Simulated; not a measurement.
# The cost of calculations on CH2OTe

CH2OTe has 5 atoms, and is taken here as neutral and with spin multiplicity 1. A run at the CCSD(T)/def2-TZVPP level (140 basis functions) took 24 s, on 2 threads of an Arm Neoverse V2. Every run below took under a minute.

Neighbour distances: Te–O 2.09 Å, C–O 1.23 Å, C–H 1.09 Å. Single points, computed with an electronic-structure code. Settings: def2-TZVPP (140 functions); core potential. Each one ran with 2 threads of an Arm Neoverse V2.
- PBE-D4: 1.7 s; energy −382.40757 hartree
- r²SCAN-D4: 3.5 s; energy −382.57775 hartree
- B3LYP-D4: 1.4 s; energy −382.63546 hartree
- PBE0-D4: 1.4 s; energy −382.41660 hartree, HOMO–LUMO gap 2.74 eV
- ωB97M-V: 5.5 s; energy −382.46570 hartree
- CCSD(T) (6 frozen orbitals): 24 s; energy −381.73723 hartree, correlation energy −0.85674 hartree

At the same numerical settings on the same kind of machine, r²SCAN-D4 took about 2.0 times as long as PBE-D4, ωB97M-V about 3.2 times and CCSD(T) about 14 times.

The CCSD(T) run was launched with `dft run in.yaml --threads 2 --pin off --events-out ev --progress --plain --max-ram 4352MiB`.

Each time is the wall time of a single run on a host shared with other jobs, which makes it rough. The program was a development build of December 2026, and later builds may differ in speed. Unless noted, its times include a search for a lower state from other starts. The results hold for the settings shown, and need not be converged.
